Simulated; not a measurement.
Na2Au2: results and run times by method

Na2Au2 has 4 atoms, and is taken here as neutral and with spin multiplicity 3, which need not be its ground state. A run at the PBE0-D4/def2-SVPD level (106 basis functions) took 6.0 s, on 4 threads of an Intel Xeon Platinum 8259CL (Cascade Lake).

Neighbour distances: Au–Au 2.64 Å, Na–Au 2.95 Å, Na–Na 3.17 Å. Single points, run with an electronic-structure code. Settings: unrestricted; core potential. Each one ran with 4 threads of an Intel Xeon Platinum 8259CL (Cascade Lake).

Method     Basis                      Energy (hartree)  Wall time  Notes
LDA        def2-TZVPPD                −594.07145        4.5 s
PBE-D4     def2-TZVPPD                −595.99931        7.0 s
r²SCAN-D4  def2-TZVPPD                −596.19893        10 s
B3LYP-D4   def2-TZVPPD                −596.26995        9.7 s
PBE0-D4    def2-SVPD (106 functions)  −595.79376        6.0 s
ωB97M-V    def2-TZVPPD                −595.90813        25 s
B2PLYP     def2-TZVPPD                −595.72267        11 s       2 frozen orbitals

No ratio to PBE-D4/def2-TZVPPD is drawn for the higher levels, because of different settings or searches for a lower state.

The PBE0-D4/def2-SVPD run was launched with:
    dft run input.yaml --threads 4 --pin off --max-ram 10240MiB --backend cpu --events-out ev --progress --plain --runs-dir out

Times are wall-clock times, each measured once on a host shared with other jobs, which makes it rough. The program was a development build of December 2026, and later builds may differ in speed. Unless noted, its times include a search for a lower state from other starts. Results belong to these settings; their convergence is not shown here.
